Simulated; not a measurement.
# ScZn2 at 2 levels of theory: results, times and hardware

The system is a crystal of composition ScZn2. A relaxation of cell and atoms at the r²SCAN level (12 atoms, 12×12×6 k mesh) took 7.7 min, on 1 thread of a virtual AMD Turin (Zen 5). Every run below took under ten minutes.

Starting cell: 12 atoms, space group P6_3/mmc, edges of 5.226, 5.226 and 8.425 Å, angles of 90°, 90° and 120°, 16.60 Å³ per atom. Relaxations of cell and atoms, run with an electronic-structure code. Settings: a 12×12×6 k mesh; no spin polarisation.

| Method | Basis | Relaxed volume (Å³/atom) | Gap (eV) | Wall time | Hardware |
| --- | --- | --- | --- | --- | --- |
| PBE-D3(BJ) | PAW, 420 eV | 16.16 | none | 4.7 min | 1 thread, Arm Neoverse V2 |
| r²SCAN | PAW, 500 eV | 16.52 | none | 7.7 min | 1 thread, virtual AMD Turin (Zen 5) |

No cost ratio is given, since the runs differ in hardware and settings.

The r²SCAN run was launched with `dft run input.yaml --threads 1 --pin off --max-ram 3072MiB --backend cpu --events-out ev --progress --plain --runs-dir out`.

Each time is the wall time of a single run on a host shared with other jobs, which makes it rough. The times of the program are those of a development build of December 2026. Results belong to these settings; their convergence is not shown here.
